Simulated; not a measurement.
# B2N at 11 levels of theory: results, times and hardware

B2N has 3 atoms, and is taken here as neutral and with spin multiplicity 4, which need not be its ground state. A run at the CCSDT(Q)/cc-pVTZ level (90 basis functions) needed 15 s, on one NVIDIA H100 GPU and 2 threads of an AMD EPYC 7R13 (Zen 3).

Neighbour distances: B–N 1.31 Å. Single points, computed with an electronic-structure code. Settings: cc-pVTZ (90 functions); unrestricted.

| Method | Energy (hartree) | Correlation energy (hartree) | Wall time | Hardware | Notes |
| --- | --- | --- | --- | --- | --- |
| PBE | −104.13520 | – | 1.6 s | 1 × NVIDIA H100 + 2 threads, AMD EPYC 7R13 (Zen 3) |  |
| revPBE | −104.25421 | – | 3.0 s | 1 × NVIDIA H100 + 2 threads, AMD EPYC 7R13 (Zen 3) |  |
| r²SCAN | −104.22822 | – | 2.0 s | 1 × NVIDIA H100 + 2 threads, AMD EPYC 7R13 (Zen 3) |  |
| HF | −103.70750 | – | 0.61 s | 1 thread, AMD EPYC 7R13 (Zen 3) |  |
| B3LYP | −104.28159 | – | 1.9 s | 1 × NVIDIA H100 + 2 threads, AMD EPYC 7R13 (Zen 3) |  |
| PBE0 | −104.14258 | – | 1.7 s | 1 × NVIDIA H100 + 2 threads, AMD EPYC 7R13 (Zen 3) |  |
| ωB97M-V | −104.22998 | – | 2.3 s | 1 × NVIDIA H100 + 2 threads, AMD EPYC 7R13 (Zen 3) |  |
| B2PLYP | −104.18358 | – | 1.7 s | 1 × NVIDIA H100 + 2 threads, AMD EPYC 7R13 (Zen 3) | 3 frozen orbitals |
| RPA@PBE | −104.19173 | −0.51428 | 4.8 s | 1 × NVIDIA H100 + 2 threads, AMD EPYC 7R13 (Zen 3) | 3 frozen orbitals |
| CCSD(T) | −104.02677 | −0.31927 | 2.4 s | 1 × NVIDIA H100 + 2 threads, AMD EPYC 7R13 (Zen 3) | 3 frozen orbitals |
| CCSDT(Q) | −104.02912 | −0.32162 | 15 s | 1 × NVIDIA H100 + 2 threads, AMD EPYC 7R13 (Zen 3) | 3 frozen orbitals |

No ratio to PBE is drawn for the higher levels, because of searches for a lower state. ⟨S²⟩ of the unrestricted determinant reaches 3.93, against 3.75 for a pure spin state. CCSDT(Q) lies 2.35 millihartree below CCSD(T).

The CCSDT(Q) run was launched with `dft run in.yaml --threads 2 --pin off --events-out ev --progress --plain --max-ram 16896MiB --backend cuda --devices 0, --max-vram 18GiB`.

Times are wall-clock times, each measured once on a host shared with other jobs, which makes it rough. Other jobs may have used the GPU too. The times of the program are those of a development build of December 2026. Unless noted, its times include a search for a lower state from other starts. The results hold for the settings shown, and need not be converged.
